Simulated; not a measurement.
# GeSi2H5 at 2 levels of theory: results, times and hardware

GeSi2H5 (SMILES [H].[SiH2][SiH][GeH]) has 8 atoms, and is taken here as neutral and with spin multiplicity 2. A run at the r²SCAN-D4/def2-SVP level (93 basis functions) finished in 3.0 s, on 2 threads of an Intel Xeon Platinum 8259CL (Cascade Lake). Every run below took under ten seconds.

Neighbour distances: Ge–Si 2.49 Å, Si–Si 2.29 Å, Ge–H 1.65 Å, Si–H 1.47 to 1.51 Å. No bond of normal length joins GeSi2H4 and H, which come within 1.94 Å. Single points, computed with an electronic-structure code. Settings: unrestricted. Hardware for each run: 2 threads of an Intel Xeon Platinum 8259CL (Cascade Lake).

| Method | Basis | Energy (hartree) | Wall time | Notes |
| --- | --- | --- | --- | --- |
| r²SCAN-D4 | def2-SVP (93 functions) | −2658.38268 | 3.0 s | no search from other starts |
| HF | STO-3G (41 functions) | −2625.68830 | 0.82 s |  |

No cost ratio is given, since the runs differ in settings.

The r²SCAN-D4/def2-SVP run was launched with `dft run input.yaml --threads 2 --pin off --max-ram 4350MiB --events-out events.jsonl --progress --plain --runs-dir runs`.

Each time is the wall time of a single run on a shared host, where other jobs can slow it. The program was a development build of December 2026, and later builds may differ in speed. Unless noted, its times include a search for a lower state from other starts. The results hold for the settings shown, and need not be converged.
